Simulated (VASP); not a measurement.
# Li2Se2 at 2 levels of theory: results, times and hardware

The system is a slab of composition Li2Se2. A run at the r²SCAN level (4 atoms, 12×12×1 k mesh) finished in 27 min in VASP, with 1 MPI rank on an Intel Xeon.

Cell: 4 atoms, edges of 3.313, 3.313 and 31.265 Å, angles of 90°. Single points with forces and stress, computed with VASP 6.6.1. Settings: a 12×12×1 k mesh; no spin polarisation.

| Method | Basis | Gap (eV) | Largest force (eV/Å) | Wall time | Hardware |
| --- | --- | --- | --- | --- | --- |
| PBE-D3(BJ) | PAW (Li_sv, Se), 520 eV | none | 0.015 | 3.3 min | 1 MPI rank, Intel Xeon 6975P-C (Granite Rapids) |
| r²SCAN | PAW (Li_sv, Se), 720 eV | none | 0.011 | 27 min | 1 MPI rank, Intel Xeon |

No ratio is drawn from the two times, since the runs differ in hardware and settings. The time of r²SCAN includes a first step with PBE, which took 6.4 min.

Each step of the r²SCAN run was launched with `mpirun -np 1 vasp_std > vasp.out`.

Each time is the wall time of a single run on a host shared with other jobs, which makes it rough. The results hold for the settings shown, and need not be converged.
